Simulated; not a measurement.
# Be12V: results and run times by method

The system is a crystal of composition Be12V. A run at the r²SCAN level (13 atoms, 9×9×9 k mesh) took 2.9 min, on 1 thread of an Arm Neoverse V2. Every run below took under five minutes.

Cell: 13 atoms, space group I4/mmm, edges of 5.510 Å, angles of 98.1°, 98.1° and 135.8°, 8.31 Å³ per atom. Single points with forces, stress and populations, computed with an electronic-structure code. Settings: spin-polarised. Hardware for each run: 1 thread of an Arm Neoverse V2.

| Method | Basis | k mesh | Gap (eV) | Pressure (GPa) | Largest force (eV/Å) | Net moment (μB) | Wall time | Notes |
| --- | --- | --- | --- | --- | --- | --- | --- | --- |
| PBE | PAW, 420 eV | 6×6×6 | none | −0.2 | 0.024 | 0.54 | 25 s |  |
| r²SCAN | PAW, 500 eV | 9×9×9 | none | −0.4 | 0.034 | 0.63 | 2.9 min | also field gradients |

No cost ratio is given, since the runs differ in settings.

The r²SCAN run was launched with `dft run input.yaml --threads 1 --pin off --max-ram 2560MiB --backend cpu --events-out ev --progress --plain --runs-dir out`.

Each time is the wall time of a single run on a shared host, where other jobs can slow it. The times of the program are those of a development build of December 2026. With spin, its times can include a search for a lower state. The results hold for the settings shown, and need not be converged.
